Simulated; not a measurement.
# The cost of calculations on B5H8I

B5H8I has 14 atoms, and is taken here as neutral and with spin multiplicity 1. A run at the CCSD(T)/def2-SVP level (136 basis functions) took 23 s, on 4 threads of an Arm Neoverse V2, building on an earlier run. Every run below took under a minute.

Neighbour distances: B–I 2.16 Å, B–B 1.70 to 1.81 Å, B–H 1.19 to 1.36 Å. Single points, computed with an electronic-structure code. Settings: no search from other starts. Each one ran with 4 threads of an Arm Neoverse V2.

| Method | Basis | Energy (hartree) | Correlation energy (hartree) | HOMO–LUMO gap (eV) | Dipole (D) | Wall time | Notes |
| --- | --- | --- | --- | --- | --- | --- | --- |
| PBE-D4 | def2-TZVP (253 functions) | −426.61474 | – | 4.63 | 2.46 | 4.0 s | core potential; started from an earlier run; also forces |
| r²SCAN-D4 | def2-TZVP (253 functions) | −426.86835 | – | 5.11 | – | 7.0 s | core potential; started from an earlier run |
| HF | STO-3G (60 functions) | −6977.12497 | – | 13.97 | – | 0.30 s |  |
| HSE06-D4 | def2-TZVP (253 functions) | −426.66733 | – | 5.83 | – | 4.8 s | core potential; started from an earlier run |
| PBE0-D4 | def2-TZVP (253 functions) | −426.68060 | – | 6.59 | – | 5.5 s | core potential; started from an earlier run |
| r²SCAN0-D4 | def2-TZVP (253 functions) | −426.84146 | – | 6.89 | – | 7.5 s | core potential; started from an earlier run |
| MP2 | def2-TZVP (253 functions) | −425.82844 | −1.09597 | – | – | 4.5 s | 9 frozen orbitals; core potential; started from an earlier run |
| CCSD(T) | def2-SVP (136 functions) | −425.31975 | −0.72376 | – | – | 23 s | 9 frozen orbitals; core potential; started from an earlier run |

No ratio to PBE-D4/def2-TZVP is drawn for the higher levels, since the runs differ in settings.

The CCSD(T)/def2-SVP run was launched with `dft run in.yaml --threads 4 --pin off --events-out ev --progress --plain --max-ram 4787MiB`.

Each time is the wall time of a single run on a shared host, where other jobs can slow it. The program was a development build of December 2026, and later builds may differ in speed. Results belong to these settings; their convergence is not shown here.
